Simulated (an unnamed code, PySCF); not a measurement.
# What B97-2 cost for CH7AlOSi

CH7AlOSi (SMILES O[SiH2][CH2][AlH2]) has 11 atoms, and is taken here as neutral and with spin multiplicity 1. An NMR calculation at the B97-2/pcSseg-1 level (117 basis functions) finished in 6.3 s in PySCF, on 1 thread of an Arm Neoverse V1.

Neighbour distances include: Si–O 1.63 Å, Si–C 1.90 Å, Al–C 1.98 Å, Si–H 1.47 Å. NMR calculation, computed with PySCF 2.14.0 (with in-house routines). Settings: pcSseg-1 (117 functions); density fitting; continuum solvent, methanol. B97-2 took 6.3 s on 1 thread of an Arm Neoverse V1. Result: mean C shielding 186.8 ppm, mean H shielding 28.61 ppm, HOMO–LUMO gap 6.77 eV.

Neighbour distances at the start include: Si–O 1.67 Å, Si–C 1.85 Å, Al–C 2.02 Å, Si–H 1.48 to 1.49 Å. Geometry optimisation, run with the unnamed code. Settings: def2-SVP (99 functions); PBE-D4. Result: energy −648.82638 hartree, dipole 3.29 D.

Each time is the wall time of a single run on a host shared with other jobs, which makes it rough. Results belong to these settings; their convergence is not shown here.
